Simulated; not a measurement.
How long does RPA@PBE take for Hg2O?

Hg2O has 3 atoms, and is taken here with a charge of +1 and with spin multiplicity 2. A run at the RPA@PBE/def2-TZVP level (117 basis functions) finished in 2.9 s, on 4 threads of an Arm Neoverse V2, building on an earlier run. Every run below took under ten seconds.

Neighbour distances: Hg–O 2.04 Å. Single points, computed with an electronic-structure code. Settings: def2-TZVP (117 functions); unrestricted; no search from other starts; core potential; started from an earlier run. Each one ran with 4 threads of an Arm Neoverse V2.

Method        Energy (hartree)  Correlation energy (hartree)  Wall time  Notes
BLYP-D4       −381.84439        –                             1.9 s
PBE-D4        −381.87633        –                             1.9 s      also forces
r²SCAN-D4     −381.96771        –                             3.9 s
CAM-B3LYP-D4  −381.74683        –                             4.9 s
r²SCAN0-D4    −381.82524        –                             5.5 s
r²SCANh-D4    −381.91006        –                             4.1 s
RPA@PBE       −380.98073        −1.46492                      2.9 s      1 frozen orbital

No ratio to PBE-D4 is drawn for the higher levels, since the runs differ in settings.

The RPA@PBE run was launched with:
    dft run in.yaml --threads 4 --pin off --events-out ev --progress --plain --max-ram 3916MiB

Times are wall-clock times, each measured once on a host shared with other jobs, which makes it rough. The program was a development build of December 2026, and later builds may differ in speed. The results hold for the settings shown, and need not be converged.
